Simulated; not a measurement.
# What r²SCAN and PBE0 cost for C3H6O

C3H6O has 10 atoms, and is taken here with a charge of −1 and with spin multiplicity 2. A run at the PBE0/def2-TZVPD level (205 basis functions) needed 9.9 s, on 2 threads of an Arm Neoverse V2. Every run below took under five minutes.

Neighbour distances: C–O 1.36 Å, C–C 1.34 to 1.50 Å, O–H 0.97 Å, C–H 1.09 to 1.10 Å. Single point, run with an electronic-structure code. Settings: def2-TZVPD (205 functions); unrestricted; no search from other starts. PBE0 took 9.9 s on 2 threads of an Arm Neoverse V2. Result: energy −192.94476 hartree.

Another geometry was used too. Neighbour distances: C–O 1.36 Å, C–C 1.33 to 1.49 Å, O–H 0.96 Å, C–H 1.08 to 1.09 Å. Single point, run with an electronic-structure code. Settings: aug-cc-pVTZ (322 functions); unrestricted. r²SCAN-D3(BJ) took 93 s on 4 threads of an Arm Neoverse V1. Result: energy −193.08397 hartree.

The PBE0/def2-TZVPD run was launched with `dft run input.yaml --threads 2 --pin off --max-ram 5220MiB --events-out events.jsonl --progress --plain --runs-dir runs`.

Times are wall-clock times, each measured once on a host shared with other jobs, which makes it rough. The program was a development build of December 2026, and later builds may differ in speed. Unless noted, its times include a search for a lower state from other starts. Results belong to these settings; their convergence is not shown here.
